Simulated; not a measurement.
# VH12SO5 at 2 levels of theory: results, times and hardware

VH12SO5 has 19 atoms, and is taken here with a charge of +1 and with spin multiplicity 5, which need not be its ground state. A run at the PBE0-D4/def2-TZVP level (309 basis functions) finished in 44 s, on 4 threads of an Arm Neoverse N1, building on an earlier run. Every run below took under a minute.

Neighbour distances: V–S 2.49 Å, V–O 2.13 to 2.16 Å, S–H 1.35 Å, O–H 0.97 to 1.03 Å. No bond of normal length joins VH11SO5 and H, which come within 1.37 Å. Single points, computed with an electronic-structure code. Settings: def2-TZVP (309 functions); unrestricted; no search from other starts; started from an earlier run. Each run used 4 threads of an Arm Neoverse N1.

| Method | Energy (hartree) | Wall time |
| --- | --- | --- |
| PBE-D4 | −1724.77225 | 16 s |
| PBE0-D4 | −1724.83394 | 44 s |

No cost ratio is given, because of a start from an earlier run.

The PBE0-D4 run was launched with `dft run in.yaml --threads 4 --pin off --events-out ev --progress --plain --max-ram 9574MiB`.

Times are wall-clock times, each measured once on a host shared with other jobs, which makes it rough. The program was a development build of December 2026, and later builds may differ in speed. Results belong to these settings; their convergence is not shown here.
